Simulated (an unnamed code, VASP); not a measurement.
# The cost of calculations on MgMo17S35

The system is a supercell of composition MgMo17S35. A run at the PBE0 level (53 atoms, 1×1×1 k mesh) took 21 min in VASP, on one NVIDIA H100 GPU and 4 MPI ranks on an AMD EPYC 7R13 (Zen 3).

Cell: 53 atoms, edges of 9.367, 9.367 and 12.083 Å, angles of 90°, 90° and 120°, 17.32 Å³ per atom. Single points with forces, computed with the unnamed code. Settings: no spin polarisation. Each run used one NVIDIA H100 GPU and 2 threads of an AMD EPYC 7R13 (Zen 3).
- PBE (plane waves to 420 eV with PAW (an earlier set); 2×2×2 shifted mesh): gap 0.11 eV, largest force 0.771 eV/Å
- r²SCAN (plane waves to 500 eV with PAW (an earlier set); 1×1×1 shifted mesh): gap 0.33 eV, largest force 0.265 eV/Å

Cell: 53 atoms, edges of 9.367, 9.367 and 12.083 Å, angles of 90°, 90° and 120°, 17.32 Å³ per atom. Its atoms' positions may differ from those above. Single point with forces and stress, computed with VASP 6.6.1. Settings: plane waves to 520 eV with PAW (Mg, Mo_sv, S); a 1×1×1 k mesh; no spin polarisation. PBE0 (PRECFOCK = Fast) took 21 min on one NVIDIA H100 GPU and 4 MPI ranks on an AMD EPYC 7R13 (Zen 3). Result: gap 1.45 eV, pressure 2.0 GPa, largest force 0.771 eV/Å.

The forces show that the atoms are well away from equilibrium. The time of PBE0 includes a first step with PBE, which took 6.9 min. A busy host probably lengthened the run of PBE0.

Each step of the PBE0 run was launched with `mpirun -np 4 vasp_gam > vasp.out`.

Times are wall-clock times, each measured once on a shared host, where other jobs can slow it. Other jobs may have used the GPU too. The unnamed code was a development build of December 2026. Gaps lie between the cell's highest filled and lowest empty level on the k mesh. The 1×1×1 mesh is coarse, and a denser one would cost more. Results belong to these settings; their convergence is not shown here.
